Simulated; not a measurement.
# Timings for CH4InO2: PBE, MP2 and more

CH4InO2 has 8 atoms, and is taken here as neutral and with spin multiplicity 2. A run at the MP2/def2-SVP level (88 basis functions) finished in 12 s, on 1 thread of an Arm Neoverse V2. Every run below took under a minute.

Neighbour distances: In–O 2.01 to 2.04 Å, In–C 2.17 Å, O–H 0.97 Å, C–H 1.10 Å. Single points, run with an electronic-structure code. Settings: def2-SVP (88 functions); unrestricted; core potential. Each one ran with 1 thread of an Arm Neoverse V2.

| Method | Energy (hartree) | Correlation energy (hartree) | Wall time | Notes |
| --- | --- | --- | --- | --- |
| PBE | −380.65992 | – | 12 s |  |
| HF | −378.93660 | – | 11 s |  |
| B3LYP | −380.94112 | – | 12 s |  |
| MP2 | −379.50284 | −0.56625 | 12 s | 7 frozen orbitals |

No ratio to PBE is drawn for B3LYP or MP2, since the runs differ in settings.

The MP2 run was launched with `dft run molecule.yaml --threads 1 --pin off --max-ram 3480MiB --events-out events.jsonl --progress --plain --runs-dir runs`.

Times are wall-clock times, each measured once on a host shared with other jobs, which makes it rough. The program was a development build of December 2026, and later builds may differ in speed. Unless noted, its times include a search for a lower state from other starts. Results belong to these settings; their convergence is not shown here.
